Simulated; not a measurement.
# GeHCl3 at 3 levels of theory: results, times and hardware

GeHCl3 has 5 atoms, and is taken here as neutral and with spin multiplicity 3, which need not be its ground state. A run at the PBE0-D4/def2-TZVP level (165 basis functions) took 60 s, on 4 threads of an Intel Xeon at 2.5 GHz.

Neighbour distances: Ge–Cl 2.14 Å, Ge–H 1.53 Å. Single points, computed with an electronic-structure code. Settings: def2-TZVP (165 functions); unrestricted; no search from other starts. Each run used 4 threads of an Intel Xeon at 2.5 GHz.

| Method | Energy (hartree) | Wall time | Notes |
| --- | --- | --- | --- |
| PBE-D4 | −3457.30306 | 17 s | started from an earlier run |
| r²SCAN-D4 | −3458.06699 | 33 s | started from an earlier run |
| PBE0-D4 | −3457.44234 | 60 s |  |

No ratio to PBE-D4 is drawn for r²SCAN-D4 or PBE0-D4, because of different settings or a start from an earlier run.

The PBE0-D4 run was launched with `dft run in.yaml --threads 4 --pin off --events-out ev --progress --plain --max-ram 3916MiB`.

Times are wall-clock times, each measured once on a shared host, where other jobs can slow it. The times of the program are those of a development build of December 2026. The results hold for the settings shown, and need not be converged.
